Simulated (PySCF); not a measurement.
# How long does PBE0 take for CH10BPSi2?

CH10BPSi2 (SMILES [SiH3]CBP[SiH3]) has 15 atoms, and is taken here as neutral and with spin multiplicity 1. An NMR calculation at the PBE0/pcSseg-1 level (156 basis functions) finished in 33 s in PySCF, on 1 thread of an Intel Xeon Platinum 8259CL (Cascade Lake). Every run below took under a minute.

Neighbour distances include: Si–P 2.22 Å, Si–C 1.92 Å, B–P 1.86 Å, B–C 1.55 Å. NMR calculations, computed with PySCF 2.14.0 (with in-house routines). Settings: density fitting. Hardware for each run: 1 thread of an Intel Xeon Platinum 8259CL (Cascade Lake).

| Method | Basis | Mean C shielding (ppm) | Mean H shielding (ppm) | HOMO–LUMO gap (eV) | Wall time | Notes |
| --- | --- | --- | --- | --- | --- | --- |
| PW91 | pcSseg-1 (156 functions) | 156.8 | 27.73 | 3.83 | 40 s | also field gradients and a triplet excitation |
| PBE0 | pcSseg-1 (156 functions) | 164.2 | 27.87 | 5.74 | 33 s | also field gradients |
| X3LYP | pcseg-1 (132 functions) | 169.0 | 28.13 | 5.48 | 19 s |  |

No ratio to PW91/pcSseg-1 is drawn for PBE0/pcSseg-1 or X3LYP/pcseg-1, since the runs differ in settings.

Times are wall-clock times, each measured once on a shared host, where other jobs can slow it. The results hold for the settings shown, and need not be converged.
